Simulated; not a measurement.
# How long does r²SCAN take for YN2H4Cl?

YN2H4Cl has 8 atoms, and is taken here as neutral and with spin multiplicity 1. A run at the r²SCAN-D4/def2-SVP level (97 basis functions) needed 2.0 s, on 2 threads of an Intel Xeon Platinum 8488C (Sapphire Rapids). Every run below took under ten seconds.

Neighbour distances: Y–Cl 2.42 Å, Y–N 2.12 Å, Y–H 2.64 to 2.75 Å, N–H 1.02 to 1.03 Å. Single points, computed with an electronic-structure code. Hardware for each run: 2 threads of an Intel Xeon Platinum 8488C (Sapphire Rapids).
- r²SCAN-D4 (def2-SVP, 97 functions; no search from other starts; core potential): 2.0 s; energy −610.26633 hartree, HOMO–LUMO gap 3.30 eV
- HF (STO-3G, 50 functions): 0.38 s; energy −3862.02680 hartree

No cost ratio is given, since the runs differ in settings.

The r²SCAN-D4/def2-SVP run was launched with `dft run input.yaml --threads 2 --pin off --max-ram 5220MiB --events-out events.jsonl --progress --plain --runs-dir runs`.

Each time is the wall time of a single run on a shared host, where other jobs can slow it. The times of the program are those of a development build of December 2026. Unless noted, its times include a search for a lower state from other starts. Results belong to these settings; their convergence is not shown here.
